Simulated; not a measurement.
# TaC6N at 2 levels of theory: results, times and hardware

The system is a crystal of composition TaC6N. A run at the r²SCAN level (8 atoms, 12×12×2 k mesh) needed 18 s, on 1 thread of an Intel Xeon Platinum 8488C (Sapphire Rapids).

Cell: 8 atoms, space group P3m1, edges of 2.612, 2.612 and 14.996 Å, angles of 90°, 90° and 120°, 11.08 Å³ per atom. Single points with forces and stress, run with an electronic-structure code. Settings: a 12×12×2 k mesh; no spin polarisation. Each one ran with 1 thread of an Intel Xeon Platinum 8488C (Sapphire Rapids).
- PBE (plane waves to 420 eV with PAW): 8.6 s; no gap, pressure 0.1 GPa, largest force 0.015 eV/Å
- r²SCAN (plane waves to 500 eV with PAW): 18 s; no gap, pressure −3.6 GPa, largest force 0.548 eV/Å

No cost ratio is given, since the runs differ in settings.

The r²SCAN run was launched with `dft run input.yaml --threads 1 --pin off --max-ram 2560MiB --backend cpu --events-out ev --progress --plain --runs-dir out`.

Each time is the wall time of a single run on a shared host, where other jobs can slow it. The times of the program are those of a development build of December 2026. Results belong to these settings; their convergence is not shown here.
